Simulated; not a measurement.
# How long does MP2 take for RuPt3?

RuPt3 has 4 atoms, and is taken here with a charge of −1 and with spin multiplicity 2. A run at the MP2/def2-TZVPD level (169 basis functions) finished in 32 s, on 4 threads of an Arm Neoverse N1, building on an earlier run. Every run below took under five minutes.

Neighbour distances: Pt–Pt 2.65 to 2.66 Å, Ru–Pt 2.49 Å. Single points, run with an electronic-structure code. Settings: def2-TZVPD (169 functions); unrestricted; no search from other starts; core potential; started from an earlier run. Hardware for each run: 4 threads of an Arm Neoverse N1.

| Method | Energy (hartree) | Correlation energy (hartree) | Wall time | Notes |
| --- | --- | --- | --- | --- |
| PBE-D4 | −453.18733 | – | 61 s | also forces |
| r²SCAN-D4 | −453.19766 | – | 2.4 min |  |
| CAM-B3LYP-D4 | −452.73461 | – | 65 s |  |
| PBE0-D4 | −452.93491 | – | 66 s |  |
| MP2 | −451.11068 | −1.75233 | 32 s | no frozen orbitals |

No ratio to PBE-D4 is drawn for the higher levels, since the runs differ in settings. The highest filled level lies above zero in at least one run, where the extra charge is then held only by the finite basis. ⟨S²⟩ of the unrestricted determinant reaches 4.75, against 0.75 for a pure spin state.

The MP2 run was launched with `dft run in.yaml --threads 4 --pin off --events-out ev --progress --plain --max-ram 3916MiB`.

Times are wall-clock times, each measured once on a host shared with other jobs, which makes it rough. The program was a development build of December 2026, and later builds may differ in speed. The results hold for the settings shown, and need not be converged.
